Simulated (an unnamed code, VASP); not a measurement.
# RbK2F3 at 2 levels of theory: results, times and hardware

The system is a crystal of composition RbK2F3. A relaxation of cell and atoms at the r²SCAN+rVV10 level (6 atoms, 8×8×8 k mesh) needed 2.9 min in the unnamed code, on 2 threads of an AMD EPYC 7R13 (Zen 3).

Starting cell: 6 atoms, space group Immm, edges of 7.986 Å, angles of 154.3°, 143.9° and 44.8°, 21.61 Å³ per atom. Relaxation of cell and atoms, computed with the unnamed code. Settings: plane waves to 500 eV with PAW; an 8×8×8 k mesh; no spin polarisation. r²SCAN+rVV10 took 2.9 min on 2 threads of an AMD EPYC 7R13 (Zen 3). Result: relaxed volume 20.70 Å³/atom, gap 5.54 eV.

The cell is the same as at the start above. Single point with forces and stress, computed with VASP 6.6.1. Settings: plane waves to 600 eV with PAW (F, K_sv, Rb_sv); a 6×6×6 k mesh; no spin polarisation. PBEsol result: gap 4.67 eV, pressure 0.0 GPa, largest force 0.019 eV/Å.

The r²SCAN+rVV10 run was launched with `dft run input.yaml --threads 2 --pin off --max-ram 29491MiB --backend cpu --events-out ev --progress --plain --runs-dir out`.

Times are wall-clock times, each measured once on a shared host, where other jobs can slow it. The times of the unnamed code are those of a development build of December 2026. Gaps are read on the k mesh, which can miss the band edges. Results belong to these settings; their convergence is not shown here.
